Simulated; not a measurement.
# The cost of calculations on CH5ClSeSn

CH5ClSeSn has 9 atoms, and is taken here with a charge of +1 and with spin multiplicity 2. A run at the PBE0-DH/def2-mTZVPP level (143 basis functions) needed 12 s, on 4 threads of an Arm Neoverse V2. Every run below took under a minute.

Neighbour distances include: Sn–Se 2.50 Å, Sn–Cl 2.34 Å, C–Se 1.96 Å, Sn–H 1.70 Å. Single point with forces, computed with an electronic-structure code. Settings: def2-mTZVPP (143 functions); unrestricted; density fitting; core potential. PBE0-DH (19 frozen orbitals) took 12 s on 4 threads of an Arm Neoverse V2. Result: energy −3116.22790 hartree.

Another geometry was used too. Neighbour distances: Sn–Se 3.13 Å, Sn–Cl 2.93 Å, Sn–H 2.12 Å. No bond of normal length joins its 6 pieces, which come within 1.36 Å. The geometry need not be a minimum. Single point with forces, computed with an electronic-structure code. Settings: def2-TZVPD (241 functions); unrestricted; no search from other starts; core potential. HF took 9.5 s on 4 threads of an Arm Neoverse V2. Result: energy −3113.00312 hartree.

⟨S²⟩ of the unrestricted determinant reaches 1.70, against 0.75 for a pure spin state.

The PBE0-DH/def2-mTZVPP run was launched with `dft run in.yaml --threads 4 --pin off --events-out ev --progress --plain --max-ram 10444MiB`.

Times are wall-clock times, each measured once on a host shared with other jobs, which makes it rough. The program was a development build of December 2026, and later builds may differ in speed. Unless noted, its times include a search for a lower state from other starts. Results belong to these settings; their convergence is not shown here.
